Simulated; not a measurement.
# What PBE and CCSD(T) cost for CH3NSi

CH3NSi (SMILES N=C=[SiH2]) has 6 atoms, and is taken here as neutral and with spin multiplicity 1. A run at the CCSD(T)/def2-TZVPP level (146 basis functions) took 13 s, on 2 threads of an Intel Xeon Platinum 8259CL (Cascade Lake). Every run below took under a minute.

Neighbour distances: Si–C 1.82 Å, C–N 1.19 Å, Si–H 1.50 Å, N–H 1.01 Å. Single points, computed with an electronic-structure code. Settings: def2-TZVPP (146 functions). Each one ran with 2 threads of an Intel Xeon Platinum 8259CL (Cascade Lake).
- PBE-D4: 1.5 s; energy −383.85981 hartree
- r²SCAN-D4: 2.0 s; energy −384.03649 hartree
- B3LYP-D4: 1.8 s; energy −384.14793 hartree
- PBE0-D4: 1.6 s; energy −383.88047 hartree, HOMO–LUMO gap 4.36 eV
- ωB97M-V: 4.5 s; energy −384.05366 hartree
- CCSD(T) (7 frozen orbitals): 13 s; energy −383.47155 hartree, correlation energy −0.52466 hartree

On like hardware and at like settings, r²SCAN-D4 took about 1.3 times as long as PBE-D4, ωB97M-V about 3.0 times and CCSD(T) about 8.7 times.

The CCSD(T) run was launched with `dft run in.yaml --threads 2 --pin off --events-out ev --progress --plain --max-ram 4352MiB`.

Times are wall-clock times, each measured once on a shared host, where other jobs can slow it. The times of the program are those of a development build of December 2026. Unless noted, its times include a search for a lower state from other starts. Results belong to these settings; their convergence is not shown here.
